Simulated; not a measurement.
# The cost of calculations on AuTe2

The system is a crystal of composition AuTe2. A relaxation of cell and atoms at the r²SCAN level (3 atoms, 6×6×4 k mesh) needed 70 s, on 1 thread of a virtual AMD Turin (Zen 5). Every run below took under five minutes.

Starting cell: 3 atoms, space group P6/mmm, edges of 4.276, 4.276 and 4.617 Å, angles of 90°, 90° and 120°, 24.37 Å³ per atom. Relaxations of cell and atoms, computed with an electronic-structure code. Settings: a 6×6×4 k mesh; no spin polarisation.
- PBE (plane waves to 420 eV with PAW): 21 s on 1 thread of an Intel Xeon 6975P-C (Granite Rapids); relaxed volume 26.06 Å³/atom, no gap
- r²SCAN (plane waves to 500 eV with PAW): 70 s on 1 thread of a virtual AMD Turin (Zen 5); relaxed volume 26.04 Å³/atom, no gap

No cost ratio is given, since the runs differ in hardware and settings.

The r²SCAN run was launched with `dft run input.yaml --threads 1 --pin off --max-ram 3072MiB --backend cpu --events-out ev --progress --plain --runs-dir out`.

Each time is the wall time of a single run on a host shared with other jobs, which makes it rough. The program was a development build of December 2026, and later builds may differ in speed. Results belong to these settings; their convergence is not shown here.
